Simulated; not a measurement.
# The cost of calculations on CH2AlCuN

CH2AlCuN (SMILES [AlH2][N+]#[C][Cu]) has 6 atoms, and is taken here with a charge of +1 and with spin multiplicity 1. A run at the CCSD(T)/def2-TZVP level (156 basis functions) finished in 15 s, on 2 threads of an Intel Xeon 6975P-C (Granite Rapids). Every run below took under a minute.

Neighbour distances: Cu–C 1.87 Å, Al–N 1.90 Å, C–N 1.16 Å, Al–H 1.56 Å. Single points, computed with an electronic-structure code. Each run used 2 threads of an Intel Xeon 6975P-C (Granite Rapids).
- PBE0 (def2-TZVPD, 183 functions; also forces): 2.9 s; energy −1976.34752 hartree, HOMO–LUMO gap 5.81 eV
- CCSD(T) (def2-TZVP, 156 functions; 12 frozen orbitals): 15 s; energy −1975.21835 hartree, correlation energy −1.01788 hartree

No ratio is drawn from the two times, since the runs differ in settings.

Another geometry was used too. Neighbour distances: Cu–C 1.92 Å, Al–N 1.90 Å, C–N 1.16 Å, Al–H 1.52 Å. Single point, computed with an electronic-structure code. Settings: def2-SVP (87 functions); no search from other starts. r²SCAN-D4 took 0.74 s on 2 threads of an Intel Xeon 6975P-C (Granite Rapids). Result: energy −1976.28891 hartree, HOMO–LUMO gap 3.83 eV.

The CCSD(T)/def2-TZVP run was launched with `dft run input.yaml --threads 2 --pin off --max-ram 4350MiB --events-out events.jsonl --progress --plain --runs-dir runs`.

Times are wall-clock times, each measured once on a host shared with other jobs, which makes it rough. The times of the program are those of a development build of December 2026. Unless noted, its times include a search for a lower state from other starts. Results belong to these settings; their convergence is not shown here.
